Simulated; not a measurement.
# AlSiPH6: results and run times by method

AlSiPH6 has 9 atoms, and is taken here with a charge of +1 and with spin multiplicity 2. A run at the r²SCAN-D4/def2-SVP level (84 basis functions) finished in 2.8 s, on 2 threads of an Intel Xeon Platinum 8259CL (Cascade Lake). Every run below took under ten seconds.

Neighbour distances include: Al–P 2.38 Å, Al–Si 2.52 Å, P–H 1.40 to 1.41 Å, Si–H 1.48 Å. Single points, computed with an electronic-structure code. Settings: unrestricted. Hardware for each run: 2 threads of an Intel Xeon Platinum 8259CL (Cascade Lake).

| Method | Basis | Energy (hartree) | Wall time | Notes |
| --- | --- | --- | --- | --- |
| r²SCAN-D4 | def2-SVP (84 functions) | −876.13873 | 2.8 s | no search from other starts |
| HF | STO-3G (33 functions) | −864.78550 | 0.42 s |  |

No cost ratio is given, since the runs differ in settings.

The r²SCAN-D4/def2-SVP run was launched with `dft run input.yaml --threads 2 --pin off --max-ram 4350MiB --events-out events.jsonl --progress --plain --runs-dir runs`.

Times are wall-clock times, each measured once on a host shared with other jobs, which makes it rough. The times of the program are those of a development build of December 2026. Unless noted, its times include a search for a lower state from other starts. Results belong to these settings; their convergence is not shown here.
